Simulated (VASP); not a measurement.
# The cost of calculations on AcSb

The system is a periodic cell of composition AcSb. A run at the HSE06 level (2 atoms, 6×6×6 k mesh) finished in 57 min in VASP, with 1 MPI rank on an AMD EPYC (Zen 5).

Cell: 2 atoms, edges of 4.806 Å, angles of 59.9°, 39.15 Å³ per atom. Single points with forces and stress, computed with VASP 6.6.1. Settings: no spin polarisation.

| Method | Basis | k mesh | Gap (eV) | Pressure (GPa) | Wall time | Hardware | Notes |
| --- | --- | --- | --- | --- | --- | --- | --- |
| PBE | PAW (Ac, Sb), 500 eV | 10×10×10 | none | 0.0 | 59 s | 1 MPI rank, Intel Xeon (Emerald Rapids) |  |
| r²SCAN | PAW (Ac, Sb), 800 eV | 10×10×10 | 0.07 | 0.4 | 10 min | 1 MPI rank, Intel Xeon (Emerald Rapids) | also fields on a grid |
| HSE06 | PAW (Ac, Sb), 400 eV | 6×6×6 | 0.16 | −0.6 | 57 min | 1 MPI rank, AMD EPYC (Zen 5) |  |

No ratio to PBE is drawn for r²SCAN or HSE06, since the runs differ in hardware or settings. The times of r²SCAN and HSE06 include a first step with PBE, which took 2.8 min and 14 s.

Each step of the HSE06 run was launched with `mpirun -np 1 vasp_std > vasp.out`.

Each time is the wall time of a single run on a shared host, where other jobs can slow it. Gaps are read on the k mesh, which can miss the band edges. Results belong to these settings; their convergence is not shown here.
